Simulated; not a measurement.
How long does PBE0 take for Si18H28?

Si18H28 has 46 atoms, and is taken here with a charge of −1 and with spin multiplicity 2. A run at the PBE0-D4/def2-TZVP level (834 basis functions) finished in 39 s, on one NVIDIA H100 GPU and 2 threads of an AMD EPYC 7R13 (Zen 3).

Neighbour distances: Si–Si 2.35 to 2.39 Å, Si–H 1.51 to 1.52 Å. Single points, computed with an electronic-structure code. Settings: def2-TZVP (834 functions); unrestricted; no search from other starts; density fitting. Each one ran with one NVIDIA H100 GPU and 2 threads of an AMD EPYC 7R13 (Zen 3).

Method      Energy (hartree)  Wall time  Notes
PBE-D4      −5225.40093       18 s       started from an earlier run
r²SCAN-D4   −5227.56639       24 s       started from an earlier run
HF          −5217.22957       21 s       started from an earlier run
BHLYP-D4    −5228.06853       29 s       started from an earlier run
PBE0-D4     −5225.91287       39 s
r²SCANh-D4  −5227.53877       26 s       started from an earlier run

No ratio to PBE-D4 is drawn for the higher levels, because of different settings or a start from an earlier run. The highest filled level lies above zero in at least one run, where the extra charge is then held only by the finite basis.

The PBE0-D4 run was launched with:
    dft run in.yaml --threads 2 --pin off --events-out ev --progress --plain --max-ram 32768MiB --backend cuda --devices 0, --max-vram 18GiB

Times are wall-clock times, each measured once on a host shared with other jobs, which makes it rough. Other jobs may have used the GPU too. The program was a development build of December 2026, and later builds may differ in speed. Results belong to these settings; their convergence is not shown here.
